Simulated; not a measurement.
The cost of calculations on C7H6FN

C7H6FN (SMILES FC1=Cc2cccn2C1) has 15 atoms, and is taken here as neutral and with spin multiplicity 1. A run at the CCSD(T)/def2-SVP level (156 basis functions) took 74 s, on 4 threads of an Arm Neoverse V1. Every run below took under five minutes.

Neighbour distances: C–F 1.33 Å, C–N 1.37 to 1.45 Å, C–C 1.35 to 1.52 Å, C–H 1.09 to 1.10 Å. Single points, computed with an electronic-structure code. Hardware for each run: 4 threads of an Arm Neoverse V1.

Method   Basis                       Energy (hartree)  Correlation energy (hartree)  Wall time  Notes
MP2      def2-TZVPP (363 functions)  −424.11750        −1.55299                      20 s       9 frozen orbitals
CCSD(T)  def2-SVP (156 functions)    −423.44053        −1.35360                      74 s       9 frozen orbitals

No ratio is drawn from the two times, since the runs differ in settings.

Another geometry was used too. Neighbour distances: C–F 1.34 Å, C–N 1.35 to 1.43 Å, C–C 1.34 to 1.51 Å, C–H 1.07 to 1.10 Å. Single point, run with an electronic-structure code. Settings: def2-SVP (156 functions); no search from other starts. r²SCAN-D4 took 2.8 s on 4 threads of an Arm Neoverse V1. Result: energy −424.36902 hartree.

The CCSD(T)/def2-SVP run was launched with:
    dft run input.yaml --threads 4 --pin off --max-ram 7830MiB --events-out events.jsonl --progress --plain --runs-dir runs

Times are wall-clock times, each measured once on a host shared with other jobs, which makes it rough. The times of the program are those of a development build of December 2026. Unless noted, its times include a search for a lower state from other starts. Results belong to these settings; their convergence is not shown here.
